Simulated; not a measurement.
CH5B2N: results and run times by method

CH5B2N has 9 atoms, and is taken here as neutral and with spin multiplicity 1. A run at the CCSD(T)/def2-TZVPP level (194 basis functions) finished in 49 s, on 2 threads of an Arm Neoverse V2. Every run below took under a minute.

Neighbour distances include: C–N 1.22 Å, B–C 1.45 to 1.72 Å, B–B 1.97 Å, N–H 1.04 Å. Single points, run with an electronic-structure code. Settings: def2-TZVPP (194 functions). Each one ran with 2 threads of an Arm Neoverse V2.

Method     Energy (hartree)  Correlation energy (hartree)  HOMO–LUMO gap (eV)  Wall time  Notes
PBE-D4     −145.33351        –                             –                   1.9 s
r²SCAN-D4  −145.44272        –                             –                   3.9 s
B3LYP-D4   −145.55335        –                             –                   2.5 s
PBE0-D4    −145.34531        –                             5.97                2.5 s
ωB97M-V    −145.45625        –                             –                   8.0 s
CCSD(T)    −145.19184        −0.65026                      –                   49 s       4 frozen orbitals

At the same numerical settings on the same kind of machine, r²SCAN-D4 took about 2.1 times as long as PBE-D4, ωB97M-V about 4.3 times and CCSD(T) about 26 times.

The CCSD(T) run was launched with:
    dft run in.yaml --threads 2 --pin off --events-out ev --progress --plain --max-ram 4352MiB

Each time is the wall time of a single run on a host shared with other jobs, which makes it rough. The times of the program are those of a development build of December 2026. Unless noted, its times include a search for a lower state from other starts. Results belong to these settings; their convergence is not shown here.
